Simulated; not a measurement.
# What r²SCAN and PBE0 cost for CH7SbSi

CH7SbSi (SMILES C[SiH2][SbH2]) has 10 atoms, and is taken here as neutral and with spin multiplicity 3, which need not be its ground state. A run at the PBE0/def2-TZVPD level (199 basis functions) needed 16 s, on 2 threads of an Intel Xeon 6975P-C (Granite Rapids). Every run below took under a minute.

Neighbour distances include: Si–Sb 2.59 Å, Si–C 1.88 Å, Sb–H 1.72 Å, Si–H 1.50 Å. Single point, computed with an electronic-structure code. Settings: def2-TZVPD (199 functions); unrestricted; core potential. PBE0 took 16 s on 2 threads of an Intel Xeon 6975P-C (Granite Rapids). Result: energy −571.74618 hartree.

Another geometry was used too. Neighbour distances include: Si–Sb 2.54 Å, Si–C 1.90 Å, Sb–H 1.69 Å, Si–H 1.47 Å. Single point, computed with an electronic-structure code. Settings: def2-SVP (93 functions); unrestricted; no search from other starts; core potential. r²SCAN-D4 took 2.9 s on 2 threads of an Intel Xeon 6975P-C (Granite Rapids). Result: energy −571.78699 hartree.

The PBE0/def2-TZVPD run was launched with `dft run input.yaml --threads 2 --pin off --max-ram 5220MiB --events-out events.jsonl --progress --plain --runs-dir runs`.

Times are wall-clock times, each measured once on a shared host, where other jobs can slow it. The times of the program are those of a development build of December 2026. Unless noted, its times include a search for a lower state from other starts. Results belong to these settings; their convergence is not shown here.
